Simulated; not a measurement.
The cost of calculations on C7H4CaF3O

C7H4CaF3O (SMILES FC(F)(F)c1cccc([O][Ca])c1) has 16 atoms, and is taken here as neutral and with spin multiplicity 2. A run at the MP2/def2-TZVPPD level took 2.1 min, on 8 threads of an Arm Neoverse V2. Every run below took under five minutes.

Neighbour distances include: Ca–O 2.01 Å, C–F 1.34 to 1.35 Å, C–O 1.32 Å, C–C 1.38 to 1.50 Å. Single points, computed with an electronic-structure code. Settings: def2-TZVPPD; unrestricted. Each one ran with 8 threads of an Arm Neoverse V2.

Method     Energy (hartree)  Correlation energy (hartree)  Wall time  Notes
LDA        −1315.12247       –                             6.3 s
PBE        −1320.89974       –                             12 s
HF         −1317.67877       –                             2.3 min
B3LYP      −1321.83400       –                             32 s
CAM-B3LYP  −1321.61253       –                             42 s
ωB97X-V    −1321.52369       –                             61 s
B2PLYP     −1321.23636       –                             97 s       16 frozen orbitals
MP2        −1319.92256       −2.24377                      2.1 min    16 frozen orbitals

No ratio to PBE is drawn for the higher levels, because of searches for a lower state. ⟨S²⟩ of the unrestricted determinant reaches 1.08, against 0.75 for a pure spin state.

The MP2 run was launched with:
    dft run input.yaml --threads 8 --pin off --max-ram 16384MiB --backend cpu --events-out ev --progress --plain --runs-dir out

Each time is the wall time of a single run on a host shared with other jobs, which makes it rough. The times of the program are those of a development build of December 2026. Unless noted, its times include a search for a lower state from other starts. The results hold for the settings shown, and need not be converged.
